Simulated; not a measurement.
# CH2B2BrLi: results and run times by method

CH2B2BrLi has 7 atoms, and is taken here as neutral and with spin multiplicity 1. A run at the r²SCAN-D4/def2-SVP level (93 basis functions) finished in 1.6 s, on 1 thread of an Intel Xeon 6975P-C (Granite Rapids).

Neighbour distances: Li–Br 2.22 Å, B–C 1.37 Å, Li–C 2.20 Å, B–H 1.15 Å. Single points, run with an electronic-structure code. Each run used 1 thread of an Intel Xeon 6975P-C (Granite Rapids).

| Method | Basis | Energy (hartree) | Wall time | Notes |
| --- | --- | --- | --- | --- |
| r²SCAN-D4 | def2-SVP (93 functions) | −2670.22116 | 1.6 s | no search from other starts |
| HF | STO-3G (40 functions) | −2639.31266 | 0.28 s |  |

No ratio is drawn from the two times, since the runs differ in settings.

The r²SCAN-D4/def2-SVP run was launched with `dft run input.yaml --threads 1 --pin off --max-ram 2610MiB --events-out events.jsonl --progress --plain --runs-dir runs`.

Times are wall-clock times, each measured once on a shared host, where other jobs can slow it. The times of the program are those of a development build of December 2026. Unless noted, its times include a search for a lower state from other starts. Results belong to these settings; their convergence is not shown here.
